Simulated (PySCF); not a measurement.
# How long does B3LYP take for C7H13NO?

C7H13NO (SMILES [H]N=C(C)CC(C)(C)C=O) has 22 atoms, and is taken here as neutral and with spin multiplicity 1. A run at the B3LYP/def2-SVP level (191 basis functions) needed 14 s in PySCF, on 1 thread of an Arm Neoverse V2. Every run below took under a minute.

Neighbour distances include: C–O 1.20 Å, C–N 1.26 Å, C–C 1.50 to 1.54 Å, N–H 1.02 Å. NMR calculation, run with PySCF 2.14.0 (with in-house routines). Settings: 6-31G* (152 functions); density fitting. mPW1PW91 took 19 s on 1 thread of an Arm Neoverse V2. Result: mean C shielding 120.4 ppm, mean H shielding 29.62 ppm, HOMO–LUMO gap 6.71 eV.

The geometry is the same as above. Single point, computed with PySCF 2.14.0 (with in-house routines). Settings: def2-SVP (191 functions); density fitting. B3LYP took 14 s on 1 thread of an Arm Neoverse V2. Result: energy −404.22931 hartree, HOMO–LUMO gap 6.06 eV, dipole 1.67 D.

Times are wall-clock times, each measured once on a host shared with other jobs, which makes it rough. Results belong to these settings; their convergence is not shown here.
